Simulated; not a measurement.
# How long does r²SCAN take for CH8GaSbSi?

CH8GaSbSi has 12 atoms, and is taken here as neutral and with spin multiplicity 1. A run at the r²SCAN-D4/def2-SVP level (130 basis functions) needed 2.6 s, on 2 threads of an Intel Xeon Platinum 8259CL (Cascade Lake). Every run below took under ten seconds.

Neighbour distances include: Si–Sb 2.55 Å, C–Sb 2.16 Å, Sb–H 1.74 Å, Si–H 1.47 to 1.48 Å. No bond of normal length joins CH7SbSi, Ga and H, which come within 2.03 Å. Single points, computed with an electronic-structure code. Each one ran with 2 threads of an Intel Xeon Platinum 8259CL (Cascade Lake).

| Method | Basis | Energy (hartree) | Wall time | Notes |
| --- | --- | --- | --- | --- |
| r²SCAN-D4 | def2-SVP (130 functions) | −2497.10413 | 2.6 s | no search from other starts; core potential |
| HF | STO-3G (67 functions) | −8479.76425 | 6.0 s |  |

No cost ratio is given, since the runs differ in settings.

The r²SCAN-D4/def2-SVP run was launched with `dft run input.yaml --threads 2 --pin off --max-ram 4350MiB --events-out events.jsonl --progress --plain --runs-dir runs`.

Each time is the wall time of a single run on a shared host, where other jobs can slow it. The program was a development build of December 2026, and later builds may differ in speed. Unless noted, its times include a search for a lower state from other starts. The results hold for the settings shown, and need not be converged.
